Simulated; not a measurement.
How long does CCSD(T) take for C5H13BO3?

C5H13BO3 has 22 atoms, and is taken here as neutral and with spin multiplicity 1. A run at the CCSD(T)/def2-TZVPP level took 35 s, on one NVIDIA H100 GPU and 4 threads of an AMD EPYC 7R13 (Zen 3).

Neighbour distances: C–O 1.40 to 1.41 Å, B–O 1.36 Å, C–C 1.51 Å, C–H 1.10 Å. Single points, computed with an electronic-structure code. Settings: def2-TZVPP. Each run used one NVIDIA H100 GPU and 4 threads of an AMD EPYC 7R13 (Zen 3).

Method     Energy (hartree)  Dipole (D)  Wall time  Notes
PBE-D4     −448.65021        0.21        6.3 s      also forces
r²SCAN-D4  −448.95216        0.22        6.7 s      also forces
B3LYP-D4   −449.24309        0.20        4.1 s      also forces
PBE0-D4    −448.69121        0.21        7.1 s      also forces
ωB97M-V    −449.01132        0.21        7.8 s      also forces
PBE-QIDH   −448.61993        –           6.9 s
MP2        −448.18061        –           4.2 s
CCSD(T)    −448.31401        –           35 s

No ratio to PBE-D4 is drawn for the higher levels, because of different settings or a GPU on a shared host.

Times are wall-clock times, each measured once on a shared host, where other jobs can slow it. Other jobs may have used the GPU too. The program was a development build of December 2026, and later builds may differ in speed. Unless noted, its times include a search for a lower state from other starts. Results belong to these settings; their convergence is not shown here.
